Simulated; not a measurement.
# What PBE and HSE06 cost for CdGa15P15O

The system is a supercell of composition CdGa15P15O. A run at the HSE06 level (32 atoms, 1×1×1 shifted k mesh) needed 13 s, on one NVIDIA H100 GPU and 2 threads of an AMD EPYC 7R13 (Zen 3), building on an earlier run. Every run below took under a minute.

Cell: 32 atoms, edges of 9.442 Å, angles of 109.5°, 20.25 Å³ per atom. Single points with forces, computed with an electronic-structure code. Settings: a 1×1×1 shifted k mesh; no spin polarisation. Each one ran with one NVIDIA H100 GPU and 2 threads of an AMD EPYC 7R13 (Zen 3).
- PBE (plane waves to 550 eV with PAW (an earlier set)): 2.2 s; gap 1.21 eV, largest force 0.006 eV/Å
- r²SCAN (plane waves to 500 eV with PAW (an earlier set)): 2.3 s; gap 1.49 eV, largest force 0.084 eV/Å
- HSE06 (plane waves to 420 eV with PAW (an earlier set); started from an earlier run; also populations and analysis of states): 13 s; gap 2.05 eV, largest force 0.125 eV/Å

No ratio to PBE is drawn for r²SCAN or HSE06, since the runs differ in settings. At one k point in this cell, the results of HSE06 may be off.

Times are wall-clock times, each measured once on a host shared with other jobs, which makes it rough. Other jobs may have used the GPU too. The program was a development build of December 2026, and later builds may differ in speed. Gaps lie between the cell's highest filled and lowest empty level on the k mesh. The 1×1×1 mesh is coarse, and a denser one would cost more. The results hold for the settings shown, and need not be converged.
